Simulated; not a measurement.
# GeSe2 at 3 levels of theory: results, times and hardware

The system is a crystal of composition GeSe2. A run at the HSE06 level (3 atoms, 6×6×6 k mesh) finished in 56 s, on 2 threads of an Arm Neoverse V1. Every run below took under a minute.

Cell: 3 atoms, space group Fm-3m, edges of 4.632 Å, angles of 60°, 23.43 Å³ per atom. Single points with forces and stress, run with an electronic-structure code. Settings: no spin polarisation.

| Method | Basis | k mesh | Gap (eV) | Pressure (GPa) | Wall time | Hardware | Notes |
| --- | --- | --- | --- | --- | --- | --- | --- |
| PBE | PAW, 420 eV | 8×8×8 | none | 1.2 | 3.4 s | 2 threads, Arm Neoverse V1 | also bands on a path and fields on a grid |
| r²SCAN | PAW, 500 eV | 6×6×6 | none | 0.0 | 3.3 s | 4 threads, Arm Neoverse N1 | also fields on a grid |
| HSE06 | PAW, 420 eV | 6×6×6 | none | −1.2 | 56 s | 2 threads, Arm Neoverse V1 |  |

No ratio to PBE is drawn for r²SCAN or HSE06, since the runs differ in hardware or settings.

Starting cell: 3 atoms, space group Fm-3m, edges of 4.661 Å, angles of 60°, 23.87 Å³ per atom. Relaxation of cell and atoms, run with an electronic-structure code. Further output: fields on a grid. Settings: plane waves to 500 eV with PAW; a 6×6×6 k mesh; no spin polarisation. r²SCAN took 12 s on 2 threads of an Arm Neoverse V1. Result: relaxed volume 23.43 Å³/atom, no gap.

The HSE06 run was launched with `dft run input.yaml --threads 2 --pin off --max-ram 2211MiB --backend cpu --events-out ev --progress --plain --runs-dir out`.

Each time is the wall time of a single run on a shared host, where other jobs can slow it. The program was a development build of December 2026, and later builds may differ in speed. The results hold for the settings shown, and need not be converged.
